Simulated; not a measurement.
# SiP2H at 11 levels of theory: results, times and hardware

SiP2H has 4 atoms, and is taken here as neutral and with spin multiplicity 4, which need not be its ground state. A run at the CCSD(T)/6-31G* level (59 basis functions) needed 8.5 s, on 1 thread of an Arm Neoverse V1.

Neighbour distances: P–P 1.92 Å, Si–P 2.17 Å, Si–H 1.53 Å. Single points, computed with an electronic-structure code. Each one ran with 1 thread of an Arm Neoverse V1.

| Method | Basis | Energy (hartree) | Correlation energy (hartree) | Dipole (D) | Wall time | Notes |
| --- | --- | --- | --- | --- | --- | --- |
| PBE | cc-pVDZ (59 functions) | −972.18356 | – | – | 12 s | unrestricted |
| r²SCAN | cc-pVDZ (59 functions) | −972.56448 | – | 1.20 | 24 s | unrestricted; also forces |
| HF | cc-pVDZ (59 functions) | −970.84598 | – | – | 5.5 s | unrestricted |
| B3LYP | cc-pVDZ (59 functions) | −972.68811 | – | – | 4.4 s | unrestricted |
| BHLYP | cc-pVDZ (59 functions) | −972.62478 | – | – | 4.2 s | unrestricted |
| ωB97X-V | cc-pVDZ (59 functions) | −972.45536 | – | – | 24 s | unrestricted |
| B2PLYP | cc-pVDZ (59 functions) | −972.24128 | – | – | 6.0 s | 15 frozen orbitals; unrestricted |
| MP2 | cc-pVDZ (59 functions) | −971.11950 | −0.29146 | – | 0.69 s | 15 frozen orbitals; restricted open-shell; no search from other starts |
| RPA@PBE | cc-pVDZ (59 functions) | −971.32794 | −0.52511 | – | 18 s | 15 frozen orbitals; unrestricted |
| FIC-NEVPT4(SD)(5,5) | STO-3G (28 functions) | −959.92161 | – | – | 2.7 s | frozen core; restricted open-shell; density fitting |
| CCSD(T) | 6-31G* (59 functions) | −971.09659 | −0.30678 | – | 8.5 s | 15 frozen orbitals; unrestricted |

No ratio to PBE/cc-pVDZ is drawn for the higher levels, because of different settings or searches for a lower state. ⟨S²⟩ of the unrestricted determinant reaches 4.08, against 3.75 for a pure spin state. The T1 diagnostic reaches 0.067, so coupled cluster is less dependable here than usual.

The CCSD(T)/6-31G* run was launched with `dft run in.yaml --threads 1 --pin off --events-out ev --progress --plain --max-ram 2393MiB`.

Times are wall-clock times, each measured once on a shared host, where other jobs can slow it. The program was a development build of December 2026, and later builds may differ in speed. Unless noted, its times include a search for a lower state from other starts. The results hold for the settings shown, and need not be converged.
